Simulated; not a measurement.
# The cost of calculations on MgSn

The system is a crystal of composition MgSn. A run at the PBE0 level (2 atoms, 9×9×9 k mesh) needed 2.5 min, on 2 threads of an Arm Neoverse V2. Every run below took under five minutes.

Cell: 2 atoms, space group R-3m, edges of 5.027 Å, angles of 41°, 24.68 Å³ per atom. Single points with forces, stress, bands on a path, DOS, Bader charges and populations, computed with an electronic-structure code. Settings: a 12×12×12 k mesh; no spin polarisation. Hardware for each run: 1 thread of an Intel Xeon 6975P-C (Granite Rapids).
- PBE (plane waves to 420 eV with PAW; also fields on a grid): 21 s; no gap, pressure 0.0 GPa
- PBEsol (plane waves to 420 eV with PAW; also fields on a grid): 20 s; no gap, pressure −1.8 GPa
- r²SCAN (plane waves to 500 eV with PAW): 34 s; no gap, pressure −1.4 GPa

No ratio to PBE is drawn for r²SCAN, since the runs differ in settings.

Another cell: 2 atoms, space group R-3m, edges of 5.066 Å, angles of 40.4°, 24.60 Å³ per atom. Single point with forces, stress, DOS, populations and fields on a grid, run with an electronic-structure code. Settings: plane waves to 420 eV with PAW; a 9×9×9 k mesh; no spin polarisation. PBE0 took 2.5 min on 2 threads of an Arm Neoverse V2. Result: no gap, pressure −1.3 GPa.

The PBE0 run was launched with `dft run input.yaml --threads 2 --pin off --max-ram 5120MiB --backend cpu --events-out ev --progress --plain --runs-dir out`.

Times are wall-clock times, each measured once on a shared host, where other jobs can slow it. The times of the program are those of a development build of December 2026. Results belong to these settings; their convergence is not shown here.
